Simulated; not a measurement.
# GeSiNH6: results and run times by method

GeSiNH6 (SMILES [NH3+][GeH]=[SiH2]) has 9 atoms, and is taken here with a charge of +1 and with spin multiplicity 1. A run at the r²SCAN-D4/def2-SVP level (94 basis functions) took 0.78 s, on 2 threads of an Intel Xeon 6975P-C (Granite Rapids). Every run below took under ten seconds.

Neighbour distances include: Ge–Si 2.47 Å, Ge–N 2.23 Å, Ge–H 1.62 Å, Si–H 1.47 to 1.48 Å. Single points, run with an electronic-structure code. Hardware for each run: 2 threads of an Intel Xeon 6975P-C (Granite Rapids).

| Method | Basis | Energy (hartree) | HOMO–LUMO gap (eV) | Wall time | Notes |
| --- | --- | --- | --- | --- | --- |
| r²SCAN-D4 | def2-SVP (94 functions) | −2424.09932 | 2.45 | 0.78 s | no search from other starts |
| HF | STO-3G (38 functions) | −2394.37579 | – | 0.12 s |  |

No ratio is drawn from the two times, since the runs differ in settings.

The r²SCAN-D4/def2-SVP run was launched with `dft run input.yaml --threads 2 --pin off --max-ram 4350MiB --events-out events.jsonl --progress --plain --runs-dir runs`.

Times are wall-clock times, each measured once on a host shared with other jobs, which makes it rough. The times of the program are those of a development build of December 2026. Unless noted, its times include a search for a lower state from other starts. The results hold for the settings shown, and need not be converged.
